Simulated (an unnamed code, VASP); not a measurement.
# ZnS: results and run times by method

The system is a crystal of composition ZnS. A run at the HSE06 level (2 atoms, 6×6×6 k mesh) finished in 51 min in VASP, with 1 MPI rank on an Intel Xeon Platinum 8259CL (Cascade Lake).

Cell: 2 atoms, space group Pm-3m, edges of 3.179 Å, angles of 90°, 16.07 Å³ per atom. Single points, computed with VASP 6.6.1. Settings: a 6×6×6 k mesh; no spin polarisation.

| Method | Basis | Gap (eV) | Pressure (GPa) | Wall time | Hardware |
| --- | --- | --- | --- | --- | --- |
| LDA | PAW (S, Zn), 520 eV | none | −6.5 | 3.0 s | 1 MPI rank, Intel Xeon 6975P-C (Granite Rapids) |
| PBE | PAW (S, Zn), 520 eV | none | 1.1 | 3.8 s | 1 MPI rank, Intel Xeon 6975P-C (Granite Rapids) |
| r²SCAN | PAW (S, Zn), 520 eV | none | −0.3 | 50 s | 1 MPI rank, Intel Xeon 6975P-C (Granite Rapids) |
| HSE06 | PAW (S, Zn), 400 eV | none | 0.3 | 51 min | 1 MPI rank, Intel Xeon Platinum 8259CL (Cascade Lake) |

No ratio to PBE is drawn for r²SCAN or HSE06, because of different hardware or settings or possibly different loads on the hosts. The times of r²SCAN and HSE06 include a first step with PBE, which took 10 s and 11 s.

The cell is the same as above. Single points with forces and stress, run with the unnamed code. Settings: no spin polarisation. Each run used 2 threads of an Arm Neoverse N1.

| Method | Basis | k mesh | Gap (eV) | Pressure (GPa) | Notes |
| --- | --- | --- | --- | --- | --- |
| PBE | PAW, 420 eV | 8×8×8 | none | 1.1 | also bands on a path and fields on a grid |
| r²SCAN | PAW, 500 eV | 8×8×8 | none | 0.0 | also bands on a path |
| HSE06 | PAW, 420 eV | 6×6×6 | none | 0.9 |  |

No ratio to PBE is drawn for r²SCAN or HSE06, since the runs differ in settings.

Starting cell: 2 atoms, space group Pm-3m, edges of 3.194 Å, angles of 90°, 16.29 Å³ per atom. Relaxation of cell and atoms, computed with VASP 6.6.1. Settings: plane waves to 600 eV with PAW (S, Zn); an 8×8×8 k mesh; no spin polarisation. r²SCAN took 3.1 min with 1 MPI rank on an Intel Xeon 6975P-C (Granite Rapids). Result: relaxed volume 16.07 Å³/atom, no gap.

The time of r²SCAN includes a first step with PBE, which took 8.6 s.

Each step of the HSE06 (VASP) run was launched with `mpirun -np 1 vasp_std > vasp.out`.

Each time is the wall time of a single run on a host shared with other jobs, which makes it rough. Results belong to these settings; their convergence is not shown here.
